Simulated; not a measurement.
# CH2MgOSi: results and run times by method

CH2MgOSi has 6 atoms, and is taken here as neutral and with spin multiplicity 1. A run at the CCSD(T)/def2-TZVPP level (164 basis functions) needed 49 s, on 2 threads of an Arm Neoverse V1.

Neighbour distances include: Mg–Si 2.72 Å, Si–C 1.70 Å, Mg–O 2.06 Å, Mg–C 1.93 Å. Single points, computed with an electronic-structure code. Settings: def2-TZVPP (164 functions). Each run used 2 threads of an Arm Neoverse V1.

| Method | Energy (hartree) | Correlation energy (hartree) | HOMO–LUMO gap (eV) | Wall time | Notes |
| --- | --- | --- | --- | --- | --- |
| PBE-D4 | −603.65155 | – | – | 2.5 s |  |
| r²SCAN-D4 | −603.93108 | – | – | 4.7 s |  |
| B3LYP-D4 | −604.09153 | – | – | 2.8 s |  |
| PBE0-D4 | −603.68741 | – | 2.56 | 2.6 s |  |
| ωB97M-V | −603.97718 | – | – | 9.5 s |  |
| CCSD(T) | −603.13256 | −0.77207 | – | 49 s | 8 frozen orbitals |

On like hardware and at like settings, r²SCAN-D4 took about 1.9 times as long as PBE-D4, ωB97M-V about 3.8 times and CCSD(T) about 19 times.

The CCSD(T) run was launched with `dft run in.yaml --threads 2 --pin off --events-out ev --progress --plain --max-ram 4352MiB`.

Times are wall-clock times, each measured once on a shared host, where other jobs can slow it. The times of the program are those of a development build of December 2026. Unless noted, its times include a search for a lower state from other starts. The results hold for the settings shown, and need not be converged.
